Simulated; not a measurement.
# How long does r²SCAN take for MgAl2?

The system is a crystal of composition MgAl2. A run at the r²SCAN level (12 atoms, 11×11×11 k mesh) finished in 3.6 min, on 1 thread of an Arm Neoverse V1. Every run below took under five minutes.

Cell: 12 atoms, space group I4_1/amd, edges of 13.388 Å, angles of 162.3°, 162.3° and 25.1°, 18.45 Å³ per atom. Single points with forces and stress, run with an electronic-structure code. Settings: no spin polarisation. Each one ran with 1 thread of an Arm Neoverse V1.
- PBE (plane waves to 420 eV with PAW; 6×6×6 mesh): 21 s; no gap, pressure −0.1 GPa, largest force 0.116 eV/Å
- r²SCAN (plane waves to 500 eV with PAW; 11×11×11 mesh; also populations, fields on a grid and field gradients): 3.6 min; no gap, pressure −1.9 GPa, largest force 0.086 eV/Å

No ratio is drawn from the two times, since the runs differ in settings.

The r²SCAN run was launched with `dft run input.yaml --threads 1 --pin off --max-ram 2560MiB --backend cpu --events-out ev --progress --plain --runs-dir out`.

Times are wall-clock times, each measured once on a host shared with other jobs, which makes it rough. The program was a development build of December 2026, and later builds may differ in speed. The results hold for the settings shown, and need not be converged.
